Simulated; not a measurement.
# Timings for Li2F2: PBE, CCSD(T) and more

Li2F2 has 4 atoms, and is taken here as neutral and with spin multiplicity 5, which need not be its ground state. A run at the CCSD(T)/def2-TZVPP level (100 basis functions) needed 4.1 s, on 4 threads of an Intel Xeon 6975P-C (Granite Rapids), building on an earlier run. Every run below took under ten seconds.

No bond of normal length joins Li, Li, F and F, which come within 3.58 Å. Single points, computed with an electronic-structure code. Settings: unrestricted. Each one ran with 4 threads of an Intel Xeon 6975P-C (Granite Rapids).

| Method | Basis | Energy (hartree) | Correlation energy (hartree) | Wall time | Notes |
| --- | --- | --- | --- | --- | --- |
| BLYP-D4 | def2-TZVP (90 functions) | −214.49844 | – | 0.65 s | no search from other starts; started from an earlier run |
| PBE-D4 | def2-TZVP (90 functions) | −214.27174 | – | 0.65 s | no search from other starts; started from an earlier run |
| r²SCAN-D4 | def2-TZVP (90 functions) | −214.41997 | – | 1.6 s | no search from other starts; started from an earlier run |
| HF | STO-3G (20 functions) | −210.60818 | – | 0.10 s | no search from other starts |
| PBE0-D4 | def2-TZVP (90 functions) | −214.29298 | – | 1.8 s | started from an earlier run |
| ωB97M-V | def2-TZVP (90 functions) | −214.43167 | – | 3.1 s | no search from other starts; started from an earlier run |
| ωB97X-V | def2-TZVP (90 functions) | −214.42179 | – | 3.2 s | no search from other starts; started from an earlier run |
| MP2 | def2-TZVP (90 functions) | −214.14105 | −0.45994 | 0.35 s | 2 frozen orbitals; no search from other starts; started from an earlier run |
| RPA@PBE | def2-TZVP (90 functions) | −214.49284 | −0.83386 | 1.2 s | 2 frozen orbitals; no search from other starts; started from an earlier run |
| CCSD(T) | def2-TZVPP (100 functions) | −214.18433 | −0.50263 | 4.1 s | 2 frozen orbitals; no search from other starts; started from an earlier run |

No ratio to PBE-D4/def2-TZVP is drawn for the higher levels, because of different settings or a start from an earlier run.

The CCSD(T)/def2-TZVPP run was launched with `dft run in.yaml --threads 4 --pin off --events-out ev --progress --plain --max-ram 3916MiB`.

Each time is the wall time of a single run on a shared host, where other jobs can slow it. The program was a development build of December 2026, and later builds may differ in speed. Unless noted, its times include a search for a lower state from other starts. Results belong to these settings; their convergence is not shown here.
